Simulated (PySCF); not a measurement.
# Timings for C7H11O2Tm: BLYP and B3LYP

C7H11O2Tm has 21 atoms, and is taken here as neutral and with spin multiplicity 1. A run at the B3LYP level (214 basis functions) finished in 18 s in PySCF, on 4 threads of an Arm Neoverse V2, building on an earlier run. Every run below took under a minute.

Neighbour distances include: Tm–O 2.01 Å, Tm–C 2.64 to 2.65 Å, C–O 1.38 Å, C–C 1.41 to 1.42 Å. Single points with forces, run with PySCF 2.14.0. Settings: Tm lcecp-1-SVP with ECP58, C def2-SVP, H def2-SVP, O def2-SVP (214 functions); density fitting; 12 f electrons in the core, outside the multiplicity; started from an earlier run. Each one ran with 4 threads of an Arm Neoverse V2.

| Method | Energy (hartree) | HOMO–LUMO gap (eV) | Dipole (D) | Wall time |
| --- | --- | --- | --- | --- |
| BLYP | −462.25768 | 3.21 | 0.26 | 17 s |
| B3LYP | −462.48619 | 4.79 | 0.18 | 18 s |

No ratio is drawn from the two times, because of a start from an earlier run.

The B3LYP run was launched with `OMP_NUM_THREADS=4 python run.py`.

Each time is the wall time of a single run on a host shared with other jobs, which makes it rough. Results belong to these settings; their convergence is not shown here.
